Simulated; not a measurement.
# The cost of calculations on Al16H

The system is a supercell of composition Al16H. A run at the r²SCAN level (17 atoms, 3×3×3 k mesh) needed 4.1 s, on 8 threads of an Intel Xeon Platinum 8259CL (Cascade Lake). Every run below took under ten seconds.

Cell: 17 atoms, edges of 6.996 Å, angles of 109.5°, 15.50 Å³ per atom. Single points with forces, computed with an electronic-structure code. Settings: no spin polarisation.
- PBE (plane waves to 420 eV with PAW (an earlier set); 6×6×6 mesh): 4.7 s on one NVIDIA H100 GPU and 2 threads of an AMD EPYC 7R13 (Zen 3); no gap, largest force 0.185 eV/Å
- r²SCAN (plane waves to 500 eV with PAW (an earlier set); 3×3×3 mesh): 4.1 s on 8 threads of an Intel Xeon Platinum 8259CL (Cascade Lake); no gap, largest force 0.050 eV/Å
- r²SCAN (plane waves to 500 eV with PAW (an earlier set); 3×3×3 mesh): 2.0 s on one NVIDIA H100 GPU and 2 threads of an AMD EPYC 7R13 (Zen 3); no gap, largest force 0.050 eV/Å

No ratio to PBE is drawn for r²SCAN (CPU) or r²SCAN (GPU), since the runs differ in hardware or settings.

The r²SCAN (CPU) run was launched with `dft run input.yaml --threads 8 --pin off --max-ram 19783MiB --backend cpu --events-out ev --progress --plain --runs-dir out`.

Each time is the wall time of a single run on a host shared with other jobs, which makes it rough. Other jobs may have used the GPU too. The times of the program are those of a development build of December 2026. The results hold for the settings shown, and need not be converged.
